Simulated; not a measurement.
Timings for ZnInSiH4: HF and r²SCAN

ZnInSiH4 has 7 atoms, and is taken here with a charge of +1 and with spin multiplicity 1. A run at the r²SCAN-D4/def2-SVP level (95 basis functions) took 0.94 s, on 2 threads of an Intel Xeon 6975P-C (Granite Rapids). Every run below took under ten seconds.

Neighbour distances: In–Si 3.10 Å, Zn–H 1.47 to 1.55 Å, Si–H 1.49 Å. No bond of normal length joins InSiH2 and ZnH2, which come within 2.98 Å. Single points, run with an electronic-structure code. Each one ran with 2 threads of an Intel Xeon 6975P-C (Granite Rapids).

Method     Basis                    Energy (hartree)  HOMO–LUMO gap (eV)  Wall time  Notes
r²SCAN-D4  def2-SVP (95 functions)  −2260.77772       2.24                0.94 s     no search from other starts; core potential
HF         STO-3G (58 functions)    −7727.74126       –                   2.9 s

No cost ratio is given, since the runs differ in settings.

The r²SCAN-D4/def2-SVP run was launched with:
    dft run input.yaml --threads 2 --pin off --max-ram 4350MiB --events-out events.jsonl --progress --plain --runs-dir runs

Times are wall-clock times, each measured once on a shared host, where other jobs can slow it. The program was a development build of December 2026, and later builds may differ in speed. Unless noted, its times include a search for a lower state from other starts. Results belong to these settings; their convergence is not shown here.
